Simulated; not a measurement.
The cost of calculations on CH7Al2NSi

CH7Al2NSi has 12 atoms, and is taken here as neutral and with spin multiplicity 1. A run at the CCSD(T)/def2-TZVPP level (286 basis functions) finished in 2.7 min, on 4 threads of an Arm Neoverse V1. Every run below took under five minutes.

Neighbour distances include: Al–Si 2.43 Å, Al–Al 2.57 Å, Al–N 1.94 Å, C–N 1.26 Å. Single points, run with an electronic-structure code. Hardware for each run: 4 threads of an Arm Neoverse V1.

Method     Basis                       Energy (hartree)  Correlation energy (hartree)  HOMO–LUMO gap (eV)  Dipole (D)  Wall time  Notes
PBE-D4     def2-TZVPP (286 functions)  −870.95220        –                             2.53                2.82        3.5 s      also forces
r²SCAN-D4  def2-TZVPP (286 functions)  −871.35794        –                             2.86                2.98        7.0 s      also forces
B3LYP-D4   def2-TZVPP (286 functions)  −871.57940        –                             4.00                3.05        7.0 s      also forces
PBE0-D4    def2-TZVPP (286 functions)  −871.03426        –                             4.42                –           4.4 s
ωB97X-V    def2-TZVPP (286 functions)  −871.33443        –                             8.71                –           12 s
B2PLYP     def2-TZVPP (286 functions)  −871.04835        –                             –                   –           7.5 s      17 frozen orbitals
MP2        def2-QZVPP (534 functions)  −869.95399        −0.69876                      –                   –           34 s       17 frozen orbitals
CCSD(T)    def2-TZVPP (286 functions)  −869.97187        −0.74357                      –                   –           2.7 min    17 frozen orbitals

At the same numerical settings on the same kind of machine, r²SCAN-D4/def2-TZVPP took about 2.0 times as long as PBE-D4/def2-TZVPP, and B3LYP-D4/def2-TZVPP about 2.0 times. No ratio to PBE-D4/def2-TZVPP is drawn for the other higher levels, since the runs differ in settings.

The CCSD(T)/def2-TZVPP run was launched with:
    dft run in.yaml --threads 4 --pin off --events-out ev --progress --plain --max-ram 10444MiB

Times are wall-clock times, each measured once on a shared host, where other jobs can slow it. The times of the program are those of a development build of December 2026. Unless noted, its times include a search for a lower state from other starts. The results hold for the settings shown, and need not be converged.
